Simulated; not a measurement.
How long does r²SCAN take for AlGeSiNH?

AlGeSiNH (SMILES [AlH]1[N]2[Ge]=[Si]12) has 5 atoms, and is taken here as neutral and with spin multiplicity 2. A run at the r²SCAN-D4/def2-SVP level (87 basis functions) took 9.6 s, on 1 thread of an AMD EPYC 7R43 (Zen 3). Every run below took under ten seconds.

Neighbour distances include: Ge–Si 2.42 Å, Ge–N 1.78 Å, Al–Si 2.47 Å, Si–N 1.83 Å. Single points, computed with an electronic-structure code. Settings: unrestricted. Each run used 1 thread of an AMD EPYC 7R43 (Zen 3).

Method     Basis                    Energy (hartree)  Wall time  Notes
r²SCAN-D4  def2-SVP (87 functions)  −2663.67219       9.6 s      no search from other starts
HF         STO-3G (42 functions)    −2630.56810       4.8 s

No ratio is drawn from the two times, since the runs differ in settings.

The r²SCAN-D4/def2-SVP run was launched with:
    dft run input.yaml --threads 1 --pin off --max-ram 2610MiB --events-out events.jsonl --progress --plain --runs-dir runs

Times are wall-clock times, each measured once on a host shared with other jobs, which makes it rough. The times of the program are those of a development build of December 2026. Unless noted, its times include a search for a lower state from other starts. Results belong to these settings; their convergence is not shown here.
